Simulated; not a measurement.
# C2H5AlLi: results and run times by method

C2H5AlLi (SMILES [LiH-][Al+][CH]C) has 9 atoms, and is taken here as neutral and with spin multiplicity 2. A run at the r²SCAN-D4/def2-SVP level (80 basis functions) needed 3.3 s, on 2 threads of an Intel Xeon at 2.7 GHz. Every run below took under ten seconds.

Neighbour distances include: Al–C 1.93 Å, Li–Al 2.60 Å, C–C 1.51 Å, C–H 1.09 to 1.11 Å. Single points, computed with an electronic-structure code. Settings: unrestricted. Each one ran with 2 threads of an Intel Xeon at 2.7 GHz.

| Method | Basis | Energy (hartree) | Wall time | Notes |
| --- | --- | --- | --- | --- |
| r²SCAN-D4 | def2-SVP (80 functions) | −328.80761 | 3.3 s | no search from other starts |
| HF | STO-3G (29 functions) | −324.01005 | 0.35 s |  |

No ratio is drawn from the two times, since the runs differ in settings.

The r²SCAN-D4/def2-SVP run was launched with `dft run input.yaml --threads 2 --pin off --max-ram 4350MiB --events-out events.jsonl --progress --plain --runs-dir runs`.

Times are wall-clock times, each measured once on a host shared with other jobs, which makes it rough. The program was a development build of December 2026, and later builds may differ in speed. Unless noted, its times include a search for a lower state from other starts. The results hold for the settings shown, and need not be converged.
